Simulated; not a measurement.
The cost of calculations on SiNH7OClF

SiNH7OClF has 12 atoms, and is taken here as neutral and with spin multiplicity 1. A geometry optimisation at the B3LYP-D4/def2-SVP level (113 basis functions) needed 65 s, on 2 threads of an Intel Xeon 6975P-C (Granite Rapids).

Neighbour distances at the start include: Si–Cl 2.10 Å, Si–O 1.71 Å, Si–H 1.48 Å, F–H 0.93 Å. No bond of normal length joins SiH3OCl, NH3 and HF, which come within 1.70 Å. Geometry optimisation, run with an electronic-structure code. Settings: def2-SVP (113 functions). B3LYP-D4 took 65 s on 2 threads of an Intel Xeon 6975P-C (Granite Rapids). Result: energy −983.47278 hartree, dipole 3.40 D.

Neighbour distances at the start include: Si–Cl 2.05 Å, Si–O 1.73 Å, Si–H 1.47 to 1.48 Å, F–H 0.92 Å. No bond of normal length joins SiH3OCl, HF and NH3, which come within 2.00 Å. Geometry optimisation, computed with an electronic-structure code. Settings: 6-31G* (97 functions). PBE0-D4 took 1.8 min on 2 threads of an Arm Neoverse V1. Result: energy −983.26617 hartree, dipole 3.07 D.

The B3LYP-D4/def2-SVP run was launched with:
    dft run input.yaml --threads 2 --pin off --max-ram 3072MiB --backend cpu --events-out ev --progress --plain --runs-dir out

Each time is the wall time of a single run on a shared host, where other jobs can slow it. The times of the program are those of a development build of December 2026. Unless noted, its times include a search for a lower state from other starts. The results hold for the settings shown, and need not be converged.
